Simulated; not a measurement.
# What HF and r²SCAN cost for C2NP

C2NP has 4 atoms, and is taken here as neutral and with spin multiplicity 1. A run at the r²SCAN-D4/def2-SVP level (60 basis functions) finished in 3.3 s, on 1 thread of an AMD EPYC (Zen 3). Every run below took under ten seconds.

Neighbour distances: C–P 1.58 Å, C–N 1.27 to 1.37 Å, C–C 1.55 Å. Single points, run with an electronic-structure code. Hardware for each run: 1 thread of an AMD EPYC (Zen 3).

| Method | Basis | Energy (hartree) | Wall time | Notes |
| --- | --- | --- | --- | --- |
| r²SCAN-D4 | def2-SVP (60 functions) | −471.84208 | 3.3 s | no search from other starts |
| HF | STO-3G (24 functions) | −465.25022 | 0.40 s |  |

No ratio is drawn from the two times, since the runs differ in settings.

The r²SCAN-D4/def2-SVP run was launched with `dft run input.yaml --threads 1 --pin off --max-ram 2610MiB --events-out events.jsonl --progress --plain --runs-dir runs`.

Each time is the wall time of a single run on a shared host, where other jobs can slow it. The times of the program are those of a development build of December 2026. Unless noted, its times include a search for a lower state from other starts. Results belong to these settings; their convergence is not shown here.
